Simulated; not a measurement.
# What r²SCAN and CCSD(T) cost for C5H5FN2S

C5H5FN2S (SMILES CN=Cc1cnc(F)s1) has 14 atoms, and is taken here as neutral and with spin multiplicity 1. A run at the CCSD(T)/def2-SVP level (155 basis functions) took 60 s, on 4 threads of an Arm Neoverse V1.

Neighbour distances include: C–S 1.73 to 1.74 Å, C–F 1.31 Å, C–N 1.27 to 1.43 Å, C–C 1.37 to 1.45 Å. Single points, computed with an electronic-structure code. Each run used 4 threads of an Arm Neoverse V1.

| Method | Basis | Energy (hartree) | Correlation energy (hartree) | Wall time | Notes |
| --- | --- | --- | --- | --- | --- |
| MP2 | def2-TZVPP (360 functions) | −799.85271 | −1.60781 | 14 s | 13 frozen orbitals |
| CCSD(T) | def2-SVP (155 functions) | −799.02571 | −1.38893 | 60 s | 13 frozen orbitals |

No cost ratio is given, since the runs differ in settings.

Another geometry was used too. Neighbour distances include: C–S 1.74 Å, C–F 1.31 Å, C–N 1.26 to 1.43 Å, C–C 1.37 to 1.44 Å. Single point, computed with an electronic-structure code. Settings: def2-SVP (155 functions); no search from other starts. r²SCAN-D4 took 2.5 s on 4 threads of an Arm Neoverse V1. Result: energy −800.37757 hartree.

The CCSD(T)/def2-SVP run was launched with `dft run input.yaml --threads 4 --pin off --max-ram 7830MiB --events-out events.jsonl --progress --plain --runs-dir runs`.

Each time is the wall time of a single run on a shared host, where other jobs can slow it. The times of the program are those of a development build of December 2026. Unless noted, its times include a search for a lower state from other starts. The results hold for the settings shown, and need not be converged.
